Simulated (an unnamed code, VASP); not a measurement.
Timings for HgPb2Se3: r²SCAN

The system is a crystal of composition HgPb2Se3. A relaxation of cell and atoms at the r²SCAN+rVV10 level (6 atoms, 6×6×6 k mesh) finished in 2.6 min in the unnamed code, on 2 threads of an Arm Neoverse V2.

Starting cell: 6 atoms, space group Immm, edges of 7.250 Å, angles of 146.3°, 130.6° and 61.2°, 26.52 Å³ per atom. Relaxation of cell and atoms, computed with the unnamed code. Further output: fields on a grid. Settings: plane waves to 500 eV with PAW; a 6×6×6 k mesh; no spin polarisation. r²SCAN+rVV10 took 2.6 min on 2 threads of an Arm Neoverse V2. Result: relaxed volume 27.01 Å³/atom, no gap.

The cell is the same as at the start above. Single point with forces and stress, computed with VASP 6.6.1. Settings: plane waves to 500 eV with PAW (Hg, Pb_d, Se); a 6×6×6 k mesh; no spin polarisation; PBEsol. Result: no gap, pressure 0.1 GPa, largest force 0.026 eV/Å.

The r²SCAN+rVV10 run was launched with:
    dft run input.yaml --threads 2 --pin off --max-ram 2211MiB --backend cpu --events-out ev --progress --plain --runs-dir out

Times are wall-clock times, each measured once on a host shared with other jobs, which makes it rough. The unnamed code was a development build of December 2026, and later builds may differ in speed. Results belong to these settings; their convergence is not shown here.
